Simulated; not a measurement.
# Mo3Sb at 2 levels of theory: results, times and hardware

The system is a crystal of composition Mo3Sb. A relaxation of cell and atoms at the r²SCAN level (4 atoms, 4×4×4 k mesh) needed 23 s, on 1 thread of an Arm Neoverse V1.

Starting cell: 4 atoms, space group Pm-3m, edges of 4.129 Å, angles of 90°, 17.60 Å³ per atom. Relaxations of cell and atoms, computed with an electronic-structure code. Settings: a 4×4×4 k mesh; no spin polarisation.

| Method | Basis | Relaxed volume (Å³/atom) | Gap (eV) | Wall time | Hardware |
| --- | --- | --- | --- | --- | --- |
| PBE | PAW, 420 eV | 16.86 | none | 8.0 s | 1 thread, Arm Neoverse V2 |
| r²SCAN | PAW, 500 eV | 16.65 | none | 23 s | 1 thread, Arm Neoverse V1 |

No cost ratio is given, since the runs differ in hardware and settings.

The r²SCAN run was launched with `dft run input.yaml --threads 1 --pin off --max-ram 2560MiB --backend cpu --events-out ev --progress --plain --runs-dir out`.

Times are wall-clock times, each measured once on a host shared with other jobs, which makes it rough. The times of the program are those of a development build of December 2026. The results hold for the settings shown, and need not be converged.
